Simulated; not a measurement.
# How long does r²SCAN take for Cd3ZnSe3S?

The system is a crystal of composition Cd3ZnSe3S. A run at the r²SCAN level (8 atoms, 6×6×4 k mesh) finished in 1.8 min, on 1 thread of an Intel Xeon Platinum 8259CL (Cascade Lake). Every run below took under five minutes.

Cell: 8 atoms, space group Pmm2, edges of 4.220, 4.246 and 12.104 Å, angles of 90°, 27.11 Å³ per atom. Single points with forces and stress, computed with an electronic-structure code. Settings: no spin polarisation. Hardware for each run: 1 thread of an Intel Xeon Platinum 8259CL (Cascade Lake).
- PBE (plane waves to 420 eV with PAW; 4×4×1 mesh): 9.6 s; gap 0.64 eV, pressure 0.0 GPa, largest force 0.018 eV/Å
- r²SCAN (plane waves to 500 eV with PAW; 6×6×4 mesh): 1.8 min; gap 1.13 eV, pressure −1.6 GPa, largest force 0.033 eV/Å

No ratio is drawn from the two times, since the runs differ in settings.

The r²SCAN run was launched with `dft run input.yaml --threads 1 --pin off --max-ram 2560MiB --backend cpu --events-out ev --progress --plain --runs-dir out`.

Times are wall-clock times, each measured once on a host shared with other jobs, which makes it rough. The times of the program are those of a development build of December 2026. Gaps are read on the k mesh, which can miss the band edges. The results hold for the settings shown, and need not be converged.
